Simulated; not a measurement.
CH7AlBN: results and run times by method

CH7AlBN (SMILES [CH3][AlH][BH]N) has 11 atoms, and is taken here as neutral and with spin multiplicity 1. A run at the CCSD(T)/def2-TZVPP level (233 basis functions) took 11 min, on 2 threads of an Arm Neoverse N1.

Neighbour distances include: Al–C 1.96 Å, Al–B 2.14 Å, B–N 1.39 Å, Al–H 1.61 Å. Single points, computed with an electronic-structure code. Each one ran with 2 threads of an Arm Neoverse N1.

Method     Basis                       Energy (hartree)  Correlation energy (hartree)  HOMO–LUMO gap (eV)  Dipole (D)  Wall time  Notes
LDA        def2-TZVPP (233 functions)  −362.21498        –                             3.01                –           2.6 s
revPBE-D4  def2-TZVPP (233 functions)  −364.34871        –                             3.22                –           4.3 s
B97M-V     def2-TZVPP (233 functions)  −364.36664        –                             3.49                –           19 s
r²SCAN-D4  def2-TZVPP (233 functions)  −364.31647        –                             3.59                1.79        11 s       also forces
HSE06-D4   def2-TZVPP (233 functions)  −364.14266        –                             4.34                –           6.5 s
PBE0-D4    def2-TZVPP (233 functions)  −364.15688        –                             5.11                –           6.0 s
ωB97X-V    def2-TZVPP (233 functions)  −364.34585        –                             9.41                –           18 s
B2PLYP     def2-TZVPP (233 functions)  −364.19149        –                             –                   –           11 s       8 frozen orbitals
MP2        def2-QZVPP (451 functions)  −363.69663        −0.61452                      –                   –           43 s       8 frozen orbitals
RPA@PBE    def2-TZVPP (233 functions)  −364.03894        −1.01091                      –                   –           14 s       8 frozen orbitals
CCSD(T)    def2-TZVPP (233 functions)  −363.71523        −0.64613                      –                   –           11 min     8 frozen orbitals

At the same numerical settings on the same kind of machine, B2PLYP/def2-TZVPP took about 4.1 times as long as LDA/def2-TZVPP, RPA@PBE/def2-TZVPP about 5.3 times and CCSD(T)/def2-TZVPP about 250 times. No ratio to LDA/def2-TZVPP is drawn for r²SCAN-D4/def2-TZVPP or MP2/def2-QZVPP, since the runs differ in settings.

The CCSD(T)/def2-TZVPP run was launched with:
    dft run in.yaml --threads 2 --pin off --events-out ev --progress --plain --max-ram 4352MiB

Each time is the wall time of a single run on a shared host, where other jobs can slow it. The program was a development build of December 2026, and later builds may differ in speed. Unless noted, its times include a search for a lower state from other starts. The results hold for the settings shown, and need not be converged.
